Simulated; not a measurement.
# CKLiO2 at 2 levels of theory: results, times and hardware

CKLiO2 has 5 atoms, and is taken here as neutral and with spin multiplicity 1. A run at the r²SCAN-D4/def2-SVP level (75 basis functions) took 3.0 s, on 1 thread of an Arm Neoverse V1. Every run below took under ten seconds.

Neighbour distances include: K–O 2.20 Å, K–C 2.50 Å, K–Li 4.01 Å, C–O 1.26 to 1.30 Å. Single points, computed with an electronic-structure code. Each run used 1 thread of an Arm Neoverse V1.

| Method | Basis | Energy (hartree) | Wall time | Notes |
| --- | --- | --- | --- | --- |
| r²SCAN-D4 | def2-SVP (75 functions) | −795.69287 | 3.0 s | no search from other starts |
| HF | STO-3G (33 functions) | −785.56164 | 0.22 s |  |

No cost ratio is given, since the runs differ in settings.

The r²SCAN-D4/def2-SVP run was launched with `dft run input.yaml --threads 1 --pin off --max-ram 2610MiB --events-out events.jsonl --progress --plain --runs-dir runs`.

Each time is the wall time of a single run on a host shared with other jobs, which makes it rough. The program was a development build of December 2026, and later builds may differ in speed. Unless noted, its times include a search for a lower state from other starts. The results hold for the settings shown, and need not be converged.
